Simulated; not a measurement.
What PBE and CCSD(T) cost for KSbH3

KSbH3 has 5 atoms, and is taken here with a charge of +1 and with spin multiplicity 1. A run at the CCSD(T)/def2-TZVPPD level (143 basis functions) finished in 22 s, on 2 threads of an Arm Neoverse V1. Every run below took under a minute.

Neighbour distances: K–Sb 3.65 Å, Sb–H 1.69 Å. Single points, computed with an electronic-structure code. Settings: core potential. Each one ran with 2 threads of an Arm Neoverse V1.

Method     Basis                        Energy (hartree)  Correlation energy (hartree)  HOMO–LUMO gap (eV)  Wall time  Notes
BLYP-D4    def2-TZVPPD (143 functions)  −841.73294        –                             –                   1.9 s
PBE-D4     def2-TZVPPD (143 functions)  −841.55780        –                             –                   2.1 s
B97M-V     def2-TZVPPD (143 functions)  −841.63883        –                             –                   8.0 s
r²SCAN-D4  def2-TZVPPD (143 functions)  −841.84608        –                             –                   3.6 s
HSE06-D4   def2-TZVPPD (143 functions)  −841.61247        –                             –                   2.5 s
PBE0-D4    def2-TZVPPD (143 functions)  −841.62321        –                             6.41                2.3 s
ωB97M-V    def2-TZVPPD (143 functions)  −841.71195        –                             –                   10 s
B2PLYP     def2-TZVPPD (143 functions)  −841.42688        –                             –                   4.0 s      9 frozen orbitals
MP2        def2-QZVPPD (257 functions)  −840.81883        −0.80707                      –                   6.0 s      9 frozen orbitals
CCSD(T)    def2-TZVPPD (143 functions)  −840.55314        −0.55477                      –                   22 s       9 frozen orbitals

At the same numerical settings on the same kind of machine, ωB97M-V/def2-TZVPPD took about 4.7 times as long as PBE-D4/def2-TZVPPD, B2PLYP/def2-TZVPPD about 1.9 times and CCSD(T)/def2-TZVPPD about 10 times. No ratio to PBE-D4/def2-TZVPPD is drawn for MP2/def2-QZVPPD, since the runs differ in settings.

The CCSD(T)/def2-TZVPPD run was launched with:
    dft run in.yaml --threads 2 --pin off --events-out ev --progress --plain --max-ram 5222MiB

Each time is the wall time of a single run on a shared host, where other jobs can slow it. The times of the program are those of a development build of December 2026. Unless noted, its times include a search for a lower state from other starts. The results hold for the settings shown, and need not be converged.
